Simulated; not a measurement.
How long does r²SCAN take for C2H11GeNSi?

C2H11GeNSi (SMILES C[SiH2][CH](N)[GeH3]) has 16 atoms, and is taken here as neutral and with spin multiplicity 1. A run at the r²SCAN-D4/def2-SVP level (147 basis functions) finished in 6.0 s, on 2 threads of an Intel Xeon at 2.5 GHz (Skylake/Cascade Lake). Every run below took under ten seconds.

Neighbour distances include: Ge–C 1.98 Å, Si–C 1.89 to 1.91 Å, C–N 1.46 Å, Ge–H 1.49 to 1.50 Å. Single points, computed with an electronic-structure code. Each run used 2 threads of an Intel Xeon at 2.5 GHz (Skylake/Cascade Lake).

Method     Basis                     Energy (hartree)  HOMO–LUMO gap (eV)  Wall time  Notes
r²SCAN-D4  def2-SVP (147 functions)  −2503.49506       6.11                6.0 s      no search from other starts
HF         STO-3G (53 functions)     −2472.34329       –                   1.0 s

No ratio is drawn from the two times, since the runs differ in settings.

The r²SCAN-D4/def2-SVP run was launched with:
    dft run input.yaml --threads 2 --pin off --max-ram 5220MiB --events-out events.jsonl --progress --plain --runs-dir runs

Times are wall-clock times, each measured once on a shared host, where other jobs can slow it. The program was a development build of December 2026, and later builds may differ in speed. Unless noted, its times include a search for a lower state from other starts. The results hold for the settings shown, and need not be converged.
